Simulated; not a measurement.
# How long does CCSD(T) take for MgSiNH5?

MgSiNH5 (SMILES N[SiH2][MgH]) has 8 atoms, and is taken here as neutral and with spin multiplicity 1. A run at the CCSD(T)/def2-TZVPP level (175 basis functions) finished in 14 s, on 2 threads of an AMD EPYC 9R45 (Zen 5). Every run below took under a minute.

Neighbour distances include: Mg–Si 2.59 Å, Si–N 1.74 Å, Si–H 1.50 to 1.51 Å, Mg–H 1.71 Å. Single points, computed with an electronic-structure code. Settings: def2-TZVPP (175 functions). Each run used 2 threads of an AMD EPYC 9R45 (Zen 5).

| Method | Energy (hartree) | Correlation energy (hartree) | HOMO–LUMO gap (eV) | Wall time | Notes |
| --- | --- | --- | --- | --- | --- |
| PBE-D4 | −547.01162 | – | – | 0.80 s |  |
| r²SCAN-D4 | −547.26943 | – | – | 1.4 s |  |
| B3LYP-D4 | −547.41608 | – | – | 1.0 s |  |
| PBE0-D4 | −547.06537 | – | 5.33 | 1.0 s |  |
| ωB97M-V | −547.28925 | – | – | 3.0 s |  |
| CCSD(T) | −546.54090 | −0.60697 | – | 14 s | 7 frozen orbitals |

With matching settings and hardware, ωB97M-V took about 2.1 times as long as r²SCAN-D4, and CCSD(T) about 9.7 times.

The CCSD(T) run was launched with `dft run in.yaml --threads 2 --pin off --events-out ev --progress --plain --max-ram 4352MiB`.

Times are wall-clock times, each measured once on a shared host, where other jobs can slow it. The program was a development build of December 2026, and later builds may differ in speed. Unless noted, its times include a search for a lower state from other starts. Results belong to these settings; their convergence is not shown here.
